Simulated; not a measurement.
# C4H5ClO: results and run times by method

C4H5ClO (SMILES ClC1=CCOC1) has 11 atoms, and is taken here as neutral and with spin multiplicity 1. A run at the CCSD(T)/def2-TZVPP level (267 basis functions) took 3.9 min, on 4 threads of an Arm Neoverse V2. Every run below took under five minutes.

Neighbour distances: C–Cl 1.71 Å, C–O 1.41 to 1.42 Å, C–C 1.32 to 1.49 Å, C–H 1.08 to 1.10 Å. Single points, computed with an electronic-structure code. Hardware for each run: 4 threads of an Arm Neoverse V2.

| Method | Basis | Energy (hartree) | Correlation energy (hartree) | HOMO–LUMO gap (eV) | Dipole (D) | Wall time | Notes |
| --- | --- | --- | --- | --- | --- | --- | --- |
| PBE-D4 | def2-TZVPP (267 functions) | −690.46234 | – | 4.60 | 0.95 | 2.9 s | also forces |
| r²SCAN-D4 | def2-TZVPP (267 functions) | −690.76419 | – | 5.06 | 0.99 | 5.5 s | also forces |
| PBE0-D4 | def2-TZVPP (267 functions) | −690.51426 | – | 6.91 | – | 3.1 s |  |
| ωB97M-V | def2-TZVPP (267 functions) | −690.81209 | – | 11.25 | 1.04 | 12 s | also forces |
| ωB97X-V | def2-TZVPP (267 functions) | −690.78756 | – | 11.46 | – | 8.0 s |  |
| B2PLYP | def2-TZVPP (267 functions) | −690.60212 | – | – | – | 6.5 s | 10 frozen orbitals |
| MP2 | def2-QZVPP (505 functions) | −689.97490 | −1.14456 | – | – | 27 s | 10 frozen orbitals |
| CCSD(T) | def2-TZVPP (267 functions) | −689.96293 | −1.15553 | – | – | 3.9 min | 10 frozen orbitals |

With matching settings and hardware, r²SCAN-D4/def2-TZVPP took about 1.9 times as long as PBE-D4/def2-TZVPP, and ωB97M-V/def2-TZVPP about 4.2 times. No ratio to PBE-D4/def2-TZVPP is drawn for the other higher levels, since the runs differ in settings.

The CCSD(T)/def2-TZVPP run was launched with `dft run in.yaml --threads 4 --pin off --events-out ev --progress --plain --max-ram 10444MiB`.

Each time is the wall time of a single run on a shared host, where other jobs can slow it. The program was a development build of December 2026, and later builds may differ in speed. Unless noted, its times include a search for a lower state from other starts. Results belong to these settings; their convergence is not shown here.
